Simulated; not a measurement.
# C4HF4NO at 3 levels of theory: results, times and hardware

C4HF4NO (SMILES Fc1ncoc1C(F)(F)F) has 11 atoms, and is taken here as neutral and with spin multiplicity 1. A run at the CCSD(T)/def2-SVP level (145 basis functions) needed 2.8 min, on 2 threads of an Intel Xeon at 2.5 GHz (Skylake/Cascade Lake).

Neighbour distances include: C–F 1.32 to 1.35 Å, C–O 1.36 to 1.37 Å, C–N 1.31 to 1.37 Å, C–C 1.38 to 1.49 Å. Single points, computed with an electronic-structure code. Hardware for each run: 2 threads of an Intel Xeon at 2.5 GHz (Skylake/Cascade Lake).
- MP2 (def2-TZVPP, 324 functions; 10 frozen orbitals): 41 s; energy −681.39924 hartree, correlation energy −2.02718 hartree
- CCSD(T) (def2-SVP, 145 functions; 10 frozen orbitals): 2.8 min; energy −680.19716 hartree, correlation energy −1.65109 hartree

No ratio is drawn from the two times, since the runs differ in settings.

Another geometry was used too. Neighbour distances include: C–F 1.31 to 1.34 Å, C–O 1.33 to 1.36 Å, C–N 1.29 to 1.35 Å, C–C 1.37 to 1.49 Å. Single point, computed with an electronic-structure code. Settings: def2-SVP (145 functions); no search from other starts. r²SCAN-D4 took 7.2 s on 2 threads of an Intel Xeon at 2.5 GHz (Skylake/Cascade Lake). Result: energy −681.52333 hartree, HOMO–LUMO gap 5.09 eV.

The CCSD(T)/def2-SVP run was launched with `dft run input.yaml --threads 2 --pin off --max-ram 5220MiB --events-out events.jsonl --progress --plain --runs-dir runs`.

Each time is the wall time of a single run on a shared host, where other jobs can slow it. The times of the program are those of a development build of December 2026. Unless noted, its times include a search for a lower state from other starts. The results hold for the settings shown, and need not be converged.
